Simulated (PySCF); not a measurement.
What WP04 and PBE0 cost for C8H5F

C8H5F (SMILES C#CC=CC#CC=CF) has 14 atoms, and is taken here as neutral and with spin multiplicity 1. An NMR calculation at the PBE0/pcSseg-1 level (178 basis functions) took 47 s in PySCF, on 1 thread of an Intel Xeon at 2.5 GHz.

Neighbour distances: C–F 1.32 Å, C–C 1.22 to 1.42 Å, C–H 1.07 to 1.10 Å. NMR calculations, run with PySCF 2.14.0 (with in-house routines). Settings: pcSseg-1 (178 functions); density fitting. Each run used 1 thread of an Intel Xeon at 2.5 GHz.

Method  Mean C shielding (ppm)  Mean H shielding (ppm)  HOMO–LUMO gap (eV)  Wall time  Notes
PBE0    69.6                    25.16                   4.34                47 s       continuum solvent, water
WP04    60.3                    25.80                   3.51                62 s       continuum solvent, chloroform

No cost ratio is given, since the runs differ in settings.

Times are wall-clock times, each measured once on a host shared with other jobs, which makes it rough. Results belong to these settings; their convergence is not shown here.
